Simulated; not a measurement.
# Timings for Li2WS4: PBE, HSE06 and more

The system is a crystal of composition Li2WS4. A run at the HSE06 level (7 atoms, 4×4×4 k mesh) took 1.7 min, on 4 threads of an AMD EPYC 7R43 (Zen 3). Every run below took under five minutes.

Cell: 7 atoms, space group P-42m, edges of 5.956, 5.956 and 5.224 Å, angles of 90°, 26.47 Å³ per atom. Single points with forces, stress and bands on a path, computed with an electronic-structure code. Settings: no spin polarisation. Each one ran with 4 threads of an AMD EPYC 7R43 (Zen 3).
- PBE (plane waves to 420 eV with PAW; 4×4×6 mesh; also fields on a grid): 6.1 s; gap 1.88 eV, pressure 1.6 GPa, largest force 0.266 eV/Å
- r²SCAN (plane waves to 500 eV with PAW; 4×4×6 mesh; also fields on a grid): 6.6 s; gap 2.10 eV, pressure 0.5 GPa, largest force 0.034 eV/Å
- HSE06 (plane waves to 420 eV with PAW; 4×4×4 mesh; also fields on a grid): 1.7 min; gap 2.71 eV, pressure 0.1 GPa, largest force 0.265 eV/Å
- PBE0 (plane waves to 420 eV with PAW; 4×4×4 mesh): 1.9 min; gap 3.44 eV, pressure 0.1 GPa, largest force 0.269 eV/Å

No ratio to PBE is drawn for r²SCAN, HSE06 or PBE0, since the runs differ in settings.

Starting cell: 7 atoms, space group P-42m, edges of 5.879, 5.879 and 5.113 Å, angles of 90°, 25.25 Å³ per atom. Relaxation of cell and atoms, run with an electronic-structure code. Settings: plane waves to 500 eV with PAW; a 4×4×4 k mesh; no spin polarisation. r²SCAN+rVV10 took 38 s on 4 threads of an AMD EPYC 7R43 (Zen 3). Result: relaxed volume 26.47 Å³/atom, gap 2.08 eV.

The HSE06 run was launched with `dft run input.yaml --threads 4 --pin off --max-ram 5529MiB --backend cpu --events-out ev --progress --plain --runs-dir out`.

Times are wall-clock times, each measured once on a host shared with other jobs, which makes it rough. The times of the program are those of a development build of December 2026. Gaps are read on the k mesh, which can miss the band edges. The results hold for the settings shown, and need not be converged.
